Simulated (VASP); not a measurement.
# Au (Fm-3m) in VASP: a series of runs

One crystal, Au, is run at these levels: LDA, PBEsol, RPBE; tasks: phonons, elastic constants.

Program: VASP 6.6.1. These are calculated values, not measurements. Logs are shortened: lines on timing, memory, paths and dates and some standing lists are left out, and cuts for length are marked.

## 1. Starting point

The structure is cubic, space group Fm-3m (No. 225). Conventional cell: a = 4.070 Å, b = 4.070 Å, c = 4.070 Å, α = 90.00°, β = 90.00°, γ = 90.00°. Au (site symmetry m-3m) is surrounded by 12 Au at 2.88 Å.

## 2. Phonons, LDA

Contents of INCAR:

```
SYSTEM = Au
PREC = Accurate ; ENCUT = 520
EDIFF = 1E-8 ; ISMEAR = -1
SIGMA = 0.05 ; LREAL = .FALSE.
LASPH = .TRUE. ; NELM = 60
ALGO = Normal ; ISIF = 2
LWAVE = .FALSE. ; LCHARG = .FALSE.
GGA = CA ; IBRION = 8
NSW = 1
```

Contents of KPOINTS:

```
regular mesh
0
G
  8 8 8
  0 0 0
```

Contents of POSCAR:

```
Au
1.0
    0.0000000000      2.0350000000      2.0350000000
    2.0350000000      0.0000000000      2.0350000000
    2.0350000000      2.0350000000      0.0000000000
Au
1
Direct
    0.0000000000      0.0000000000      0.0000000000
```

Potentials or basis: VASP PAW LDA potentials, release 64 (Au).

On the command line:

```console
> cat potpaw_LDA.64/Au/POTCAR > POTCAR
> mpirun -np 1 vasp_std > vasp.out
```

OUTCAR:

```text
SYSTEM = Au
   PREC = Accurate
   ENCUT = 520
   EDIFF = 1E-8
   ISMEAR = -1
   LREAL = .FALSE.
   LASPH = .TRUE.
   NELM = 60
   ISIF = 2
   GGA = CA
   IBRION = 8
   NSW = 1

 ion  position               nearest neighbor table
   1  0.000  0.000  0.000-

  LATTYP: Found a face centered cubic cell.
 ALAT       =     4.0700000000

  Lattice vectors:

 A1 = (   0.0000000000,   2.0350000000,   2.0350000000)
 A2 = (   2.0350000000,   0.0000000000,   2.0350000000)
 A3 = (   2.0350000000,   2.0350000000,   0.0000000000)

Analysis of symmetry for initial positions (statically):
[... 33 lines left out ...]
                                     Primitive cell

  volume of cell :      16.8548

  direct lattice vectors                    reciprocal lattice vectors
     0.000000000  2.035000000  2.035000000    -0.245700246  0.245700246  0.245700246
     2.035000000  0.000000000  2.035000000     0.245700246 -0.245700246  0.245700246
     2.035000000  2.035000000  0.000000000     0.245700246  0.245700246 -0.245700246

  length of vectors
     2.877924599  2.877924599  2.877924599     0.425565309  0.425565309  0.425565309

  position of ions in fractional coordinates (direct lattice)
     0.000000000  0.000000000  0.000000000

  ion indices of the primitive-cell ions
   primitive index   ion index
                 1           1

----------------------------------------------------------------------------------------

 KPOINTS: regular mesh

Automatic generation of k-mesh.
 Grid dimensions read from file:
 generate k-points for:    8    8    8

 Generating k-lattice:

  Cartesian coordinates                     Fractional coordinates (reciprocal lattice)
    -0.030712531  0.030712531  0.030712531     0.125000000  0.000000000  0.000000000
     0.030712531 -0.030712531  0.030712531     0.000000000  0.125000000  0.000000000
     0.030712531  0.030712531 -0.030712531     0.000000000  0.000000000  0.125000000

  Length of vectors
     0.053195664  0.053195664  0.053195664

  Shift w.r.t. Gamma in fractional coordinates (k-lattice)
[... 392 lines left out ...]
      5       7.3649      2.00000
      6      12.1075      0.00000
      7      12.5572      0.00000
      8      21.6900      0.00000
      9      22.6445      0.00000

 [... further k-points ...]
[... 5 lines left out ...]
  --------------------------------------------------------------------------------------
  -------------------------------------------------------------------------------------
  Total       -0.1671543     -0.1671543     -0.1671543      0.0000000      0.0000000     -0.0000000
  in kB      -15.8893036    -15.8893036    -15.8893036      0.0000000      0.0000000     -0.0000000
  external PRESSURE =     -15.8893036 kB  Pullay stress =       0.0000000 kB

 VOLUME and BASIS-vectors are now :
 -----------------------------------------------------------------------------
  energy-cutoff  :      520.00
  volume of cell :       16.85
      direct lattice vectors                 reciprocal lattice vectors
     0.000000000  2.035000000  2.035000000    -0.245700246  0.245700246  0.245700246
     2.035000000  0.000000000  2.035000000     0.245700246 -0.245700246  0.245700246
     2.035000000  2.035000000  0.000000000     0.245700246  0.245700246 -0.245700246

 POSITION                                       TOTAL-FORCE (eV/Angst)
 -----------------------------------------------------------------------------------
      0.00000      0.00000      0.00000        -0.000000      0.000000      0.000000
 -----------------------------------------------------------------------------------
    total drift:                                0.000000      0.000000     -0.000000

  FREE ENERGIE OF THE ION-ELECTRON SYSTEM (eV)
  ---------------------------------------------------
  free  energy   TOTEN  =        -4.4052016639 eV

  energy  without entropy=       -4.4002835007  energy(sigma->0) =       -4.40274258

[... ionic steps 2 to 3 ...]

--------------------------------------- Ionic step        4  -------------------------------------------

 Free energy of the ion-electron system (eV)
  ---------------------------------------------------
  ---------------------------------------------------
  free energy    TOTEN  =        -0.26798589 eV

  energy without entropy =       -0.26798589

------------------------ aborting loop because EDIFF is reached ----------------------------------------

 INTERNAL STRAIN TENSOR  FOR ION    1  DIRECTION 1   (eV/Angst):
 -----------------------------------------------------------------------------
     0.00721  0.00000  0.00000
     0.00000 -0.00415 -0.00000
     0.00000 -0.00000 -0.00415

 INTERNAL STRAIN TENSOR FOR ION    1 for displacements in x,y,z  (eV/Angst):
          X           Y           Z          XY          YZ          ZX
  --------------------------------------------------------------------------------
  x     0.00000     0.00000     0.00000     0.00000     0.00000     0.00000
  y     0.00000     0.00000     0.00000     0.00000     0.00000     0.00000
  z     0.00000     0.00000     0.00000     0.00000     0.00000     0.00000

 SECOND DERIVATIVES (NOT SYMMETRIZED)
 ------------------------------------
               1X          1Y          1Z
  1X    -0.002627    0.000000    0.000000
  1Y     0.000000   -0.002627    0.000000
  1Z     0.000000    0.000000   -0.002627

 Eigenvectors and eigenvalues of the dynamical matrix
 ----------------------------------------------------

   1 f  =    0.057089 THz     0.358698 2PiTHz    1.904271 cm-1     0.236099 meV
             X         Y         Z           dx          dy          dz
      0.000000  0.000000  0.000000     1.000000    0.000000    0.000000

   2 f  =    0.057089 THz     0.358698 2PiTHz    1.904271 cm-1     0.236099 meV
             X         Y         Z           dx          dy          dz
      0.000000  0.000000  0.000000     0.000000    1.000000    0.000000

   3 f  =    0.057089 THz     0.358698 2PiTHz    1.904271 cm-1     0.236099 meV
             X         Y         Z           dx          dy          dz
      0.000000  0.000000  0.000000     0.000000    0.000000    1.000000

--------------------------------------------------------------------------------------------------------

 ELASTIC MODULI CONTR FROM IONIC RELAXATION (kBar)
 Direction    XX          YY          ZZ          XY          YZ          ZX
 --------------------------------------------------------------------------------
 XX           0.0000      0.0000      0.0000      0.0000      0.0000      0.0000
 YY           0.0000      0.0000      0.0000      0.0000      0.0000      0.0000
 ZZ           0.0000      0.0000      0.0000      0.0000      0.0000      0.0000
 XY           0.0000      0.0000      0.0000      0.0000      0.0000      0.0000
 YZ           0.0000      0.0000      0.0000      0.0000      0.0000      0.0000
 ZX           0.0000      0.0000      0.0000      0.0000      0.0000      0.0000
 --------------------------------------------------------------------------------
```

stdout:

```text
POSCAR found type information on POSCAR Au
 POSCAR found :  1 types and       1 ions
 scaLAPACK will be used
 LDA part: xc-table for (Slater(with rela. corr.)+CA(PZ))
 , standard interpolation
 POSCAR, INCAR and KPOINTS ok, starting setup
 FFT: planning ... GRIDC
 FFT: planning ... GRID_SOFT
 FFT: planning ... GRID
 WAVECAR not read
 entering main loop
 Linear response reoptimize wavefunctions to high precision
 Linear response DOF=           1
 Linear response progress:
 first order change of Fermi-energy  -0.96186E-06
 force on displaced ion       1 direction 1 :  -0.003   0.000   0.000
 Linear response finished
```

Run time: 7 s. Hardware: 1 thread of Intel Xeon 6975P-C (Granite Rapids), shared host; peak memory 0.15 GiB.

 Spin-orbit coupling is left out, which matters for the levels of Au.

## 3. Elastic constants, PBEsol

Contents of INCAR:

```
SYSTEM = Au
PREC = Accurate
ENCUT = 600
EDIFF = 1E-8
ISMEAR = -1
SIGMA = 0.05
LREAL = .FALSE.
LASPH = .TRUE.
NELM = 100
ALGO = Fast
ISIF = 3
LWAVE = .FALSE.
LCHARG = .TRUE.
GGA = PS
NBANDS = 12
IBRION = 6
NFREE = 2
POTIM = 0.015
NSW = 1
```

Contents of KPOINTS:

```
Automatic mesh
0
G
  8 8 8
  0 0 0
```

POSCAR is that of step 2.

Potentials or basis: VASP PAW PBE potentials, release 64 (Au).

On the command line:

```console
> cat potpaw_PBE.64/Au/POTCAR > POTCAR
> mpirun -np 1 vasp_std > vasp.out
```

It took 92 s on 1 thread of Intel Xeon 6975P-C (Granite Rapids), shared host; peak memory 0.2 GiB.

Results (log left out):

```
Elastic constants C11, C12, C44 : 167, 200, -13 GPa
Voigt bulk modulus              : 189 GPa
```

Elastic tensor in Voigt notation (GPa, in the Cartesian axes of the cell as first typed):
```
167 200 200   0   0   0
200 167 200   0   0   0
200 200 167   0   0   0
  0   0   0 -13   0   0
  0   0   0   0 -13   0
  0   0   0   0   0 -13
```

Clamped-ion elastic tensor (GPa):
```
167 200 200   0   0   0
200 167 200   0   0   0
200 200 167   0   0   0
  0   0   0 -13   0   0
  0   0   0   0 -13   0
  0   0   0   0   0 -13
```

On the elastic constants: the cell is under a pressure of 2.5 GPa, the mean of the first three numbers on the first "in kB" line of OUTCAR. That line isn't among those quoted here. By the convention of its IBRION = 6 tables, VASP leaves the pressure out of the nine constants of the upper-left block (C11, C12, …, C33). The slopes of stress against strain, which give the moduli and decide stability, include it. So 2.5 GPa was added to those nine, and the others, such as C44, are unchanged. That makes C11 167 GPa in place of 164, and the Voigt bulk modulus 189 GPa in place of 186.

Caveat: the cell is under stress, which shifts elastic constants; the elastic tensor has a negative eigenvalue, so either the cell is unstable as it stands or the mesh is too thin; the PAW data sets were made with another functional, which shifts forces and pressure a little.

## 4. Elastic constants, RPBE

Contents of INCAR:

```
SYSTEM = Au
PREC = Accurate
ENCUT = 600
EDIFF = 1E-8
ISMEAR = 1
SIGMA = 0.2
LREAL = .FALSE.
LASPH = .TRUE.
NELM = 100
ALGO = Normal
ISIF = 3
LWAVE = .FALSE.
LCHARG = .TRUE.
GGA = RP
NBANDS = 12
IBRION = 6
NFREE = 2
POTIM = 0.015
NSW = 1
```

KPOINTS is that of step 3.

POSCAR is that of step 3.

On the command line:

```console
> cat potpaw_PBE.64/Au/POTCAR > POTCAR
> mpirun -np 1 vasp_std > vasp.out
```

It took 2.7 min on 1 thread of AMD EPYC 9R45 (Zen 5), shared host; peak memory 0.16 GiB.

Results (log left out):

```yaml
Elastic_constants_C11_C12_C44: 181, 223, -5 GPa
Voigt_bulk_modulus: 209 GPa
```

Elastic tensor in Voigt notation (GPa, in the Cartesian axes of the cell as first typed):
```
181 223 223   0   0   0
223 181 223   0   0   0
223 223 181   0   0   0
  0   0   0  -5   0   0
  0   0   0   0  -5   0
  0   0   0   0   0  -5
```

Clamped-ion elastic tensor (GPa):
```
181 223 223   0   0   0
223 181 223   0   0   0
223 223 181   0   0   0
  0   0   0  -5   0   0
  0   0   0   0  -5   0
  0   0   0   0   0  -5
```

On the elastic constants: here the cell is under a pressure of 15.7 GPa, so 15.7 GPa was added to the nine constants of the upper-left block (C11, C12, …, C33). That makes C11 181 GPa in place of 165, and the Voigt bulk modulus 209 GPa in place of 193.

Caveat: the cell is under stress, which shifts elastic constants; the elastic tensor has a negative eigenvalue, so either the cell is unstable as it stands or the mesh is too thin; the PAW data sets were made with another functional, which shifts forces and pressure a little. The run has no spin-orbit coupling, so splittings on Au are missing.
